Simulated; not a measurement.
The cost of calculations on SeF4

SeF4 (SMILES F[Se+](F)(F)F) has 5 atoms, and is taken here with a charge of +1 and with spin multiplicity 2. A run at the MP2/def2-QZVPP level (304 basis functions) finished in 18 s, on 4 threads of an Arm Neoverse V1.

Neighbour distances: Se–F 1.64 to 1.72 Å. Single points, run with an electronic-structure code. Settings: unrestricted. Each run used 4 threads of an Arm Neoverse V1.

Method     Basis                       Energy (hartree)  Correlation energy (hartree)  Wall time  Notes
LDA        def2-TZVPP                  −2794.71540       –                             1.2 s
PBE-D4     def2-TZVPP                  −2799.93054       –                             2.1 s
r²SCAN-D4  def2-TZVPP                  −2800.47437       –                             4.8 s
B3LYP-D4   def2-TZVPP                  −2800.66462       –                             3.3 s
PBE0-D4    def2-SVP (88 functions)     −2799.15085       –                             1.5 s
ωB97M-V    def2-TZVPP                  −2800.40536       –                             8.8 s
B2PLYP     def2-TZVPP                  −2800.04459       –                             5.1 s      13 frozen orbitals
MP2        def2-QZVPP (304 functions)  −2799.02296       −1.66412                      18 s       13 frozen orbitals
CCSD(T)    def2-TZVPP                  −2798.59957       −1.31318                      47 s       13 frozen orbitals

No ratio to PBE-D4/def2-TZVPP is drawn for the higher levels, because of different settings or searches for a lower state.

The MP2/def2-QZVPP run was launched with:
    dft run input.yaml --threads 4 --pin off --max-ram 10240MiB --backend cpu --events-out ev --progress --plain --runs-dir out

Each time is the wall time of a single run on a shared host, where other jobs can slow it. The times of the program are those of a development build of December 2026. Unless noted, its times include a search for a lower state from other starts. The results hold for the settings shown, and need not be converged.
